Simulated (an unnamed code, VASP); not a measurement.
# GaAl3Sb4 at 4 levels of theory: results, times and hardware

The system is a crystal of composition GaAl3Sb4. A run at the HSE06 level (8 atoms, 4×4×4 k mesh) needed 4.5 min in the unnamed code, on 4 threads of an Arm Neoverse V1.

Cell: 8 atoms, space group I-42m, edges of 7.553 Å, angles of 131.8°, 131.8° and 70.5°, 29.32 Å³ per atom. Single points with forces, stress and bands on a path, computed with the unnamed code. Settings: no spin polarisation. Each run used 4 threads of an Arm Neoverse V1.
- PBE (plane waves to 420 eV with PAW; 6×6×6 mesh): 23 s; gap 0.81 eV, pressure 1.4 GPa, largest force 0.054 eV/Å
- r²SCAN (plane waves to 500 eV with PAW; 6×6×6 mesh): 23 s; gap 1.13 eV, pressure 0.0 GPa, largest force 0.002 eV/Å
- HSE06 (plane waves to 420 eV with PAW; 4×4×4 mesh; also fields on a grid): 4.5 min; gap 1.43 eV, pressure −0.1 GPa, largest force 0.029 eV/Å
- PBE0 (plane waves to 420 eV with PAW; 4×4×4 mesh): 4.6 min; gap 2.02 eV, pressure −0.3 GPa, largest force 0.021 eV/Å

No ratio to PBE is drawn for r²SCAN, HSE06 or PBE0, since the runs differ in settings.

Starting cell: 8 atoms, space group I-42m, edges of 7.618 Å, angles of 131.8°, 131.8° and 70.5°, 30.09 Å³ per atom. Relaxation of cell and atoms, run with VASP 6.6.1. Settings: plane waves to 550 eV with PAW (Al, Ga_d, Sb); a 6×6×6 k mesh; no spin polarisation. r²SCAN result: relaxed volume 29.40 Å³/atom, gap 1.11 eV.

r²SCAN includes a first relaxation with PBE.

The HSE06 run was launched with `dft run input.yaml --threads 4 --pin off --max-ram 6451MiB --backend cpu --events-out ev --progress --plain --runs-dir out`.

Each time is the wall time of a single run on a shared host, where other jobs can slow it. The unnamed code was a development build of December 2026, and later builds may differ in speed. Gaps are read on the k mesh, which can miss the band edges. Results belong to these settings; their convergence is not shown here.
